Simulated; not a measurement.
# The cost of calculations on CdGa15N15

The system is a supercell of composition CdGa15N15. A run at the HSE06 level (31 atoms, 1×1×1 shifted k mesh) took 43 s, on 8 threads of an Arm Neoverse V2, building on an earlier run. Every run below took under a minute.

Cell: 31 atoms, edges of 6.437, 6.437 and 10.487 Å, angles of 90°, 90° and 120°, 12.14 Å³ per atom. Single points with forces, computed with an electronic-structure code. Settings: a 1×1×1 shifted k mesh; no spin polarisation. Each run used 8 threads of an Arm Neoverse V2.

| Method | Basis | Gap (eV) | Largest force (eV/Å) | Wall time | Notes |
| --- | --- | --- | --- | --- | --- |
| PBE | PAW (an earlier set), 550 eV | 2.48 | 0.028 | 4.5 s |  |
| r²SCAN | PAW (an earlier set), 500 eV | 2.79 | 0.230 | 6.6 s |  |
| HSE06 | PAW (an earlier set), 420 eV | 3.54 | 0.353 | 43 s | started from an earlier run; also populations and analysis of states |

No ratio to PBE is drawn for r²SCAN or HSE06, since the runs differ in settings. At one k point in this cell, the results of HSE06 may be off.

The HSE06 run was launched with `dft run input.yaml --threads 8 --pin off --max-ram 19783MiB --backend cpu --events-out ev --progress --plain --runs-dir out`.

Each time is the wall time of a single run on a shared host, where other jobs can slow it. The times of the program are those of a development build of December 2026. Gaps lie between the cell's highest filled and lowest empty level on the k mesh. The 1×1×1 mesh is coarse, and a denser one would cost more. The results hold for the settings shown, and need not be converged.
